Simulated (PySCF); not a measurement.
# What BLYP and TPSS cost for C2N2Pr

C2N2Pr has 5 atoms, and is taken here with a charge of +1 and with spin multiplicity 1. A run at the TPSS level (89 basis functions) took 4.2 s in PySCF, on 2 threads of an Arm Neoverse V2, building on an earlier run. Every run below took under ten seconds.

Neighbour distances: Pr–N 2.19 Å, Pr–C 3.39 Å, C–N 1.20 Å. Single points with forces, computed with PySCF 2.14.0. Settings: Pr lcecp-1-SVP with ECP48, N def2-SVP, C def2-SVP (89 functions); density fitting; 2 f electrons in the core, outside the multiplicity; started from an earlier run. Each one ran with 2 threads of an Arm Neoverse V2.
- BLYP: 3.2 s; energy −218.11167 hartree, HOMO–LUMO gap 2.20 eV
- TPSS: 4.2 s; energy −218.21686 hartree, HOMO–LUMO gap 2.73 eV

No ratio is drawn from the two times, because of a start from an earlier run.

The TPSS run was launched with `OMP_NUM_THREADS=2 python run.py`.

Each time is the wall time of a single run on a host shared with other jobs, which makes it rough. Results belong to these settings; their convergence is not shown here.
